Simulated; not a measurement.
# WO2F2: results and run times by method

WO2F2 has 5 atoms, and is taken here as neutral and with spin multiplicity 3, which need not be its ground state. A run at the CCSD(T)/def2-SVP level (88 basis functions) finished in 28 s, on 2 threads of an Intel Xeon 6975P-C (Granite Rapids). Every run below took under a minute.

Neighbour distances: W–F 1.87 Å, W–O 1.71 Å. Single points, run with an electronic-structure code. Settings: def2-TZVP (164 functions); unrestricted; no search from other starts; core potential. Each one ran with 4 threads of an Arm Neoverse V2.
- PBE-D4 (started from an earlier run): 2.2 s; energy −417.17385 hartree
- r²SCAN-D4 (started from an earlier run): 12 s; energy −417.34730 hartree
- PBE0-D4: 8.5 s; energy −417.08788 hartree

No ratio to PBE-D4 is drawn for r²SCAN-D4 or PBE0-D4, because of different settings or a start from an earlier run.

Another geometry was used too. Neighbour distances: W–F 1.86 Å, W–O 1.70 to 1.91 Å. Single points, run with an electronic-structure code. Settings: unrestricted; core potential. Each run used 2 threads of an Intel Xeon 6975P-C (Granite Rapids).
- MP2 (def2-TZVPP, 180 functions; 4 frozen orbitals): 25 s; energy −416.62997 hartree, correlation energy −1.38315 hartree
- CCSD(T) (def2-SVP, 88 functions; 4 frozen orbitals): 28 s; energy −415.81614 hartree, correlation energy −1.05315 hartree

No cost ratio is given, since the runs differ in settings.

The CCSD(T)/def2-SVP run was launched with `dft run input.yaml --threads 2 --pin off --max-ram 5220MiB --events-out events.jsonl --progress --plain --runs-dir runs`.

Each time is the wall time of a single run on a shared host, where other jobs can slow it. The program was a development build of December 2026, and later builds may differ in speed. Unless noted, its times include a search for a lower state from other starts. The results hold for the settings shown, and need not be converged.
